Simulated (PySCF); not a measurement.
What ωB97X-D and PBE0 cost for C9H10O2

C9H10O2 (SMILES C=Cc1coc(CC)cc1=O) has 21 atoms, and is taken here as neutral and with spin multiplicity 1. A run at the PBE0/6-31G* level (174 basis functions) finished in 22 s in PySCF, on 1 thread of an Intel Xeon Platinum 8375C (Ice Lake).

Neighbour distances: C–O 1.22 to 1.35 Å, C–C 1.33 to 1.53 Å, C–H 1.08 to 1.09 Å. NMR calculation, run with PySCF 2.14.0 (with in-house routines). Settings: 6-31G* (174 functions); density fitting. ωB97X-D took 51 s on 1 thread of an Intel Xeon Platinum 8375C (Ice Lake). Result: mean C shielding 84.9 ppm, mean H shielding 28.36 ppm, HOMO–LUMO gap 9.16 eV.

The geometry is the same as above. Single point, run with PySCF 2.14.0 (with in-house routines). Settings: 6-31G* (174 functions); density fitting. PBE0 took 22 s on 1 thread of an Intel Xeon Platinum 8375C (Ice Lake). Result: energy −498.80594 hartree, HOMO–LUMO gap 5.70 eV, dipole 4.11 D.

Each time is the wall time of a single run on a shared host, where other jobs can slow it. The results hold for the settings shown, and need not be converged.
